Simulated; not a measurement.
What PBE and CCSD(T) cost for C3H5N

C3H5N has 9 atoms, and is taken here as neutral and with spin multiplicity 1. A run at the CCSD(T)/def2-TZVPP level (194 basis functions) finished in 57 s, on 2 threads of an Intel Xeon Platinum 8259CL (Cascade Lake).

Neighbour distances: C–N 1.29 to 1.40 Å, C–C 1.35 Å, N–H 1.02 Å, C–H 1.08 to 1.11 Å. Single points, computed with an electronic-structure code. Settings: def2-TZVPP (194 functions). Hardware for each run: 2 threads of an Intel Xeon Platinum 8259CL (Cascade Lake).

Method     Energy (hartree)  Correlation energy (hartree)  HOMO–LUMO gap (eV)  Wall time  Notes
PBE-D4     −171.77177        –                             –                   4.1 s
r²SCAN-D4  −171.88268        –                             –                   6.5 s
B3LYP-D4   −172.00209        –                             –                   2.7 s
PBE0-D4    −171.77708        –                             2.63                4.3 s
ωB97M-V    −171.90247        –                             –                   7.0 s
CCSD(T)    −171.61323        −0.75301                      –                   57 s       4 frozen orbitals

With matching settings and hardware, r²SCAN-D4 took about 1.6 times as long as PBE-D4, ωB97M-V about 1.7 times and CCSD(T) about 14 times.

The CCSD(T) run was launched with:
    dft run in.yaml --threads 2 --pin off --events-out ev --progress --plain --max-ram 4352MiB

Times are wall-clock times, each measured once on a host shared with other jobs, which makes it rough. The program was a development build of December 2026, and later builds may differ in speed. Unless noted, its times include a search for a lower state from other starts. The results hold for the settings shown, and need not be converged.
